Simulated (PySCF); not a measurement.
# C4H6F2O: results and run times by method

C4H6F2O (SMILES FCC=COCF) has 13 atoms, and is taken here as neutral and with spin multiplicity 1. An NMR calculation at the PBE0/6-31++G** level (162 basis functions) needed 13 s in PySCF, on 1 thread of an Arm Neoverse V1. Every run below took under a minute.

Neighbour distances: C–F 1.37 to 1.38 Å, C–O 1.37 to 1.38 Å, C–C 1.32 to 1.49 Å, C–H 1.08 to 1.10 Å. NMR calculations, run with PySCF 2.14.0 (with in-house routines). Settings: density fitting. Each run used 1 thread of an Arm Neoverse V1.

| Method | Basis | Mean C shielding (ppm) | Mean H shielding (ppm) | HOMO–LUMO gap (eV) | Wall time | Notes |
| --- | --- | --- | --- | --- | --- | --- |
| HCTH407 | pcseg-1 (128 functions) | 80.5 | 25.89 | 5.24 | 8.7 s | continuum solvent, chloroform |
| PBE0 | 6-31++G** (162 functions) | 91.6 | 26.06 | 7.12 | 13 s |  |

No cost ratio is given, since the runs differ in settings.

Times are wall-clock times, each measured once on a host shared with other jobs, which makes it rough. Results belong to these settings; their convergence is not shown here.
